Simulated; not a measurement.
How long does r²SCAN take for NaBaPdH3?

The system is a crystal of composition NaBaPdH3. A run at the r²SCAN level (12 atoms, 8×6×6 k mesh) finished in 87 s, on 1 thread of an Intel Xeon Platinum 8488C (Sapphire Rapids). Every run below took under five minutes.

Cell: 12 atoms, space group Pmmn, edges of 4.347, 5.607 and 8.321 Å, angles of 90°, 16.90 Å³ per atom. Single points with forces and stress, computed with an electronic-structure code. Settings: no spin polarisation. Each one ran with 1 thread of an Intel Xeon Platinum 8488C (Sapphire Rapids).

Method  Basis        k mesh  Gap (eV)  Pressure (GPa)  Largest force (eV/Å)  Wall time
PBE     PAW, 420 eV  4×4×2   0.46      0.0             0.017                 10 s
r²SCAN  PAW, 500 eV  8×6×6   0.68      −0.7            0.131                 87 s

No ratio is drawn from the two times, since the runs differ in settings.

The r²SCAN run was launched with:
    dft run input.yaml --threads 1 --pin off --max-ram 2560MiB --backend cpu --events-out ev --progress --plain --runs-dir out

Each time is the wall time of a single run on a host shared with other jobs, which makes it rough. The times of the program are those of a development build of December 2026. Gaps are read on the k mesh, which can miss the band edges. Results belong to these settings; their convergence is not shown here.
